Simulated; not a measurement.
How long does PBE0 take for In4N4H14?

In4N4H14 has 22 atoms, and is taken here with a charge of +1 and with spin multiplicity 2. A run at the PBE0-D4/def2-TZVP level (408 basis functions) took 12 s, on one NVIDIA H100 GPU and 2 threads of an AMD EPYC 7R13 (Zen 3). Every run below took under a minute.

Neighbour distances: In–N 2.19 to 2.30 Å, In–H 1.74 to 1.75 Å, N–H 1.03 to 1.04 Å. Single points, computed with an electronic-structure code. Settings: def2-TZVP (408 functions); unrestricted; no search from other starts; density fitting; core potential. Each one ran with one NVIDIA H100 GPU and 2 threads of an AMD EPYC 7R13 (Zen 3).

Method   Energy (hartree)  Wall time  Notes
PBE-D4   −987.59915        12 s       started from an earlier run
PBE0-D4  −987.60002        12 s

No ratio is drawn from the two times, since the runs differ in settings.

The PBE0-D4 run was launched with:
    dft run in.yaml --threads 2 --pin off --events-out ev --progress --plain --max-ram 32768MiB --backend cuda --devices 0, --max-vram 18GiB

Each time is the wall time of a single run on a host shared with other jobs, which makes it rough. Other jobs may have used the GPU too. The times of the program are those of a development build of December 2026. Results belong to these settings; their convergence is not shown here.
